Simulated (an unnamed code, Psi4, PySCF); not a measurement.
What PBE and CCSD(T) cost for CH4BN

CH4BN has 7 atoms, and is taken here as neutral and with spin multiplicity 1. A run at the CCSD(T)/def2-TZVPP level (149 basis functions) needed 15 s in the unnamed code, on 2 threads of an Arm Neoverse V1. Every run below took under a minute.

Neighbour distances: C–N 1.14 Å, B–N 1.53 Å, C–H 1.07 Å, B–H 1.21 Å. Single points, run with the unnamed code. Settings: def2-TZVPP (149 functions). Each one ran with 2 threads of an Arm Neoverse V1.

Method     Energy (hartree)  Correlation energy (hartree)  HOMO–LUMO gap (eV)  Wall time  Notes
PBE-D4     −119.94828        –                             –                   1.2 s
r²SCAN-D4  −120.03322        –                             –                   2.5 s
B3LYP-D4   −120.12548        –                             –                   1.5 s
PBE0-D4    −119.95467        –                             7.07                1.5 s
ωB97M-V    −120.04830        –                             –                   4.8 s
CCSD(T)    −119.84386        −0.52441                      –                   15 s       3 frozen orbitals

With matching settings and hardware, r²SCAN-D4 took about 2.1 times as long as PBE-D4, ωB97M-V about 4.1 times and CCSD(T) about 13 times.

Another geometry was used too. Neighbour distances: C–N 1.15 Å, B–N 1.56 Å, C–H 1.07 Å, B–H 1.21 Å. Single point, computed with PySCF 2.14.0. Settings: 4-31G (35 functions); density fitting with cc-pvtz-jkfit. G₀W₀@HFLYP result: HOMO–LUMO gap 13.35 eV.

The GW gap is that between quasiparticle levels.

Another geometry was used too. Neighbour distances: C–N 1.15 Å, B–N 1.45 Å, C–H 1.05 Å, B–H 1.19 Å. Single points, run with Psi4 1.11.

Method  Basis                        Energy (hartree)  HOMO–LUMO gap (eV)  Dipole (D)  Notes
MOHLYP  jun-cc-pVTZ (173 functions)  −119.51503        4.81                4.92        density fitting
HSE06   def2-SVPD (92 functions)     −119.83037        6.25                5.33        also forces

The geometry is the same as just above. Single points with forces, run with the unnamed code. Settings: 3-21G (35 functions). Each one ran with 1 thread of an Intel Xeon Platinum 8375C (Ice Lake).

Method  Energy (hartree)  Correlation energy (hartree)  Dipole (D)  Wall time  Notes
HF      −118.59848        –                             6.73        0.28 s
MP2     −118.87669        −0.27821                      –           0.63 s     3 frozen orbitals

No ratio is drawn from the two times, because of a very short run.

The CCSD(T)/def2-TZVPP run was launched with:
    dft run in.yaml --threads 2 --pin off --events-out ev --progress --plain --max-ram 4352MiB

Each time is the wall time of a single run on a host shared with other jobs, which makes it rough. The times of the unnamed code are those of a development build of December 2026. Unless noted, its times include a search for a lower state from other starts. Results belong to these settings; their convergence is not shown here.
